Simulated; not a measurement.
# Ga16N17: results and run times by method

The system is a supercell of composition Ga16N17 with a charge of −1 per cell. A run at the HSE06 level (33 atoms, 1×1×1 shifted k mesh) finished in 51 s, on one NVIDIA H100 GPU and 2 threads of an AMD EPYC 7R13 (Zen 3), building on an earlier run. Every run below took under a minute.

Cell: 33 atoms, edges of 6.437, 6.437 and 10.486 Å, angles of 90°, 90° and 120°, 11.40 Å³ per atom. Single points with forces, computed with an electronic-structure code. Settings: no spin polarisation. Hardware for each run: one NVIDIA H100 GPU and 2 threads of an AMD EPYC 7R13 (Zen 3).

| Method | Basis | k mesh | Gap (eV) | Largest force (eV/Å) | Wall time | Notes |
| --- | --- | --- | --- | --- | --- | --- |
| PBE | PAW, 420 eV | 2×2×2 shifted | 1.15 | 1.312 | 26 s | started from an earlier run; also populations and analysis of states |
| r²SCAN | PAW, 500 eV | 1×1×1 shifted | 2.42 | 0.249 | 22 s |  |
| HSE06 | PAW, 420 eV | 1×1×1 shifted | 3.45 | 0.389 | 51 s | started from an earlier run; also populations and analysis of states |

No ratio to PBE is drawn for r²SCAN or HSE06, since the runs differ in settings. At one k point in this cell, the results of HSE06 may be off.

Times are wall-clock times, each measured once on a host shared with other jobs, which makes it rough. Other jobs may have used the GPU too. The times of the program are those of a development build of December 2026. Gaps lie between the cell's highest filled and lowest empty level on the k mesh. The 1×1×1 mesh is coarse, and a denser one would cost more. Results belong to these settings; their convergence is not shown here.
